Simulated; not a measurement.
# C24H19F6PS2: results and run times by method

C24H19F6PS2 has 52 atoms, and is taken here with a charge of +1 and with spin multiplicity 2. A run at the PBE0-D4/def2-SVP level (569 basis functions) finished in 21 s, on one NVIDIA H100 GPU and 2 threads of an AMD EPYC 7R13 (Zen 3). Every run below took under a minute.

Neighbour distances: P–F 1.63 to 1.69 Å, C–S 1.77 to 1.79 Å, C–C 1.40 to 1.41 Å, C–H 1.10 Å. No bond of normal length joins PF6 and C24H19S2, which come within 2.23 Å. Single points, computed with an electronic-structure code. Settings: def2-SVP (569 functions); unrestricted; no search from other starts; density fitting. Hardware for each run: one NVIDIA H100 GPU and 2 threads of an AMD EPYC 7R13 (Zen 3).
- PBE-D4 (started from an earlier run): 18 s; energy −2658.99894 hartree
- PBE0-D4: 21 s; energy −2659.15073 hartree
- r²SCAN0-D4 (started from an earlier run): 23 s; energy −2660.10851 hartree

No ratio to PBE-D4 is drawn for PBE0-D4 or r²SCAN0-D4, because of different settings or a start from an earlier run.

The PBE0-D4 run was launched with `dft run in.yaml --threads 2 --pin off --events-out ev --progress --plain --max-ram 32768MiB --backend cuda --devices 0, --max-vram 18GiB`.

Times are wall-clock times, each measured once on a shared host, where other jobs can slow it. Other jobs may have used the GPU too. The times of the program are those of a development build of December 2026. Results belong to these settings; their convergence is not shown here.
